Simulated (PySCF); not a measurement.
# C6H22N2Si3 at 2 levels of theory: results, times and hardware

C6H22N2Si3 (SMILES C[SiH](C)N[Si](C)(C)N[SiH](C)C) has 33 atoms, and is taken here as neutral and with spin multiplicity 1. A run at the PBE0/def2-SVP level (276 basis functions) finished in 43 s in PySCF, on 1 thread of an Arm Neoverse V1. Every run below took under five minutes.

Neighbour distances include: Si–N 1.73 to 1.74 Å, Si–C 1.90 Å, Si–H 1.48 Å, N–H 1.01 Å. NMR calculation with field gradients, run with PySCF 2.14.0 (with in-house routines). Settings: 6-31G* (210 functions); density fitting. WP04 took 76 s on 1 thread of an Arm Neoverse V1. Result: mean C shielding 184.7 ppm, mean H shielding 32.19 ppm, HOMO–LUMO gap 7.74 eV.

The geometry is the same as above. Single point, computed with PySCF 2.14.0 (with in-house routines). Settings: def2-SVP (276 functions); density fitting. PBE0 took 43 s on 1 thread of an Arm Neoverse V1. Result: energy −1218.72265 hartree, HOMO–LUMO gap 7.99 eV, dipole 1.21 D.

Times are wall-clock times, each measured once on a host shared with other jobs, which makes it rough. Results belong to these settings; their convergence is not shown here.
